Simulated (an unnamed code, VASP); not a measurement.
# The cost of calculations on BePbBr6

The system is a crystal of composition BePbBr6. A relaxation of cell and atoms at the r²SCAN+rVV10 level (8 atoms, 4×4×4 k mesh) needed 42 s in the unnamed code, on 4 threads of an Arm Neoverse V2.

Starting cell: 8 atoms, space group R-3, edges of 6.927 Å, angles of 55.8°, 26.54 Å³ per atom. Relaxation of cell and atoms, run with the unnamed code. Further output: fields on a grid. Settings: plane waves to 500 eV with PAW; a 4×4×4 k mesh; no spin polarisation. r²SCAN+rVV10 took 42 s on 4 threads of an Arm Neoverse V2. Result: relaxed volume 26.64 Å³/atom, gap 0.37 eV.

Another cell: 8 atoms, space group R3, edges of 7.503, 7.502 and 7.502 Å, angles of 51.8°, 30.14 Å³ per atom. Single point with forces, stress and fields on a grid, computed with VASP 6.6.1. Settings: plane waves to 600 eV with PAW (Be, Br, Pb_d); a 4×4×4 k mesh; no spin polarisation; PBEsol. Result: gap 0.41 eV, pressure 0.0 GPa, largest force 0.020 eV/Å.

The r²SCAN+rVV10 run was launched with `dft run input.yaml --threads 4 --pin off --max-ram 4608MiB --backend cpu --events-out ev --progress --plain --runs-dir out`.

Each time is the wall time of a single run on a shared host, where other jobs can slow it. The unnamed code was a development build of December 2026, and later builds may differ in speed. Gaps are read on the k mesh, which can miss the band edges. Results belong to these settings; their convergence is not shown here.
